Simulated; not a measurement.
# The cost of calculations on C3Si

C3Si has 4 atoms, and is taken here with a charge of −1 and with spin multiplicity 2. A run at the CCSD(T)/def2-TZVPD level (154 basis functions) finished in 12 s, on 4 threads of an Arm Neoverse V2, building on an earlier run. Every run below took under a minute.

Neighbour distances: Si–C 1.85 Å, C–C 1.44 to 1.49 Å. Single points, computed with an electronic-structure code. Settings: def2-TZVPD (154 functions); unrestricted; no search from other starts; started from an earlier run. Hardware for each run: 4 threads of an Arm Neoverse V2.

| Method | Energy (hartree) | Correlation energy (hartree) | Wall time | Notes |
| --- | --- | --- | --- | --- |
| PBE-D4 | −403.39904 | – | 1.6 s |  |
| r²SCAN-D4 | −403.59024 | – | 3.1 s |  |
| PBE0-D4 | −403.42234 | – | 1.8 s |  |
| CCSD(T) | −402.97723 | −0.58203 | 12 s | 8 frozen orbitals |

No ratio to PBE-D4 is drawn for r²SCAN-D4, PBE0-D4 or CCSD(T), because of different settings or a start from an earlier run. The highest filled level lies above zero in at least one run, where the extra charge is then held only by the finite basis.

The CCSD(T) run was launched with `dft run in.yaml --threads 4 --pin off --events-out ev --progress --plain --max-ram 3916MiB`.

Each time is the wall time of a single run on a host shared with other jobs, which makes it rough. The program was a development build of December 2026, and later builds may differ in speed. Results belong to these settings; their convergence is not shown here.
